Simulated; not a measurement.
# The cost of calculations on C3H6Zn

C3H6Zn has 10 atoms, and is taken here as neutral and with spin multiplicity 3, which need not be its ground state. A run at the PBE0-D4/def2-TZVP level (177 basis functions) needed 5.0 s, on 4 threads of an Arm Neoverse V1.

Neighbour distances: Zn–C 1.94 Å, C–C 1.35 Å, C–H 1.11 Å. Single points, computed with an electronic-structure code. Settings: def2-TZVP (177 functions); unrestricted; no search from other starts. Each one ran with 4 threads of an Arm Neoverse V1.

| Method | Energy (hartree) | Wall time | Notes |
| --- | --- | --- | --- |
| PBE-D4 | −1896.74835 | 3.2 s | started from an earlier run |
| r²SCAN-D4 | −1897.09783 | 7.5 s | started from an earlier run |
| PBE0-D4 | −1896.78659 | 5.0 s |  |

No ratio to PBE-D4 is drawn for r²SCAN-D4 or PBE0-D4, because of different settings or a start from an earlier run.

The PBE0-D4 run was launched with `dft run in.yaml --threads 4 --pin off --events-out ev --progress --plain --max-ram 3916MiB`.

Each time is the wall time of a single run on a shared host, where other jobs can slow it. The program was a development build of December 2026, and later builds may differ in speed. The results hold for the settings shown, and need not be converged.
